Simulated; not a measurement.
# LiAlSiNH5 at 6 levels of theory: results, times and hardware

LiAlSiNH5 has 9 atoms, and is taken here as neutral and with spin multiplicity 1. A run at the CCSD(T)/def2-TZVPP level (204 basis functions) needed 52 s, on 2 threads of an Arm Neoverse V1. Every run below took under a minute.

Neighbour distances include: Si–N 1.80 Å, Al–N 1.75 Å, Li–Si 2.48 Å, Li–Al 2.96 Å. Single points, computed with an electronic-structure code. Settings: def2-TZVPP (204 functions). Each one ran with 2 threads of an Arm Neoverse V1.

| Method | Energy (hartree) | Correlation energy (hartree) | HOMO–LUMO gap (eV) | Wall time | Notes |
| --- | --- | --- | --- | --- | --- |
| PBE-D4 | −596.89421 | – | – | 2.8 s |  |
| r²SCAN-D4 | −597.18432 | – | – | 6.5 s |  |
| B3LYP-D4 | −597.34507 | – | – | 3.1 s |  |
| PBE0-D4 | −596.95517 | – | 4.01 | 3.5 s |  |
| ωB97M-V | −597.19874 | – | – | 12 s |  |
| CCSD(T) | −596.26677 | −0.53086 | – | 52 s | 11 frozen orbitals |

At the same numerical settings on the same kind of machine, r²SCAN-D4 took about 2.4 times as long as PBE-D4, ωB97M-V about 4.4 times and CCSD(T) about 19 times.

The CCSD(T) run was launched with `dft run in.yaml --threads 2 --pin off --events-out ev --progress --plain --max-ram 4352MiB`.

Each time is the wall time of a single run on a host shared with other jobs, which makes it rough. The times of the program are those of a development build of December 2026. Unless noted, its times include a search for a lower state from other starts. Results belong to these settings; their convergence is not shown here.
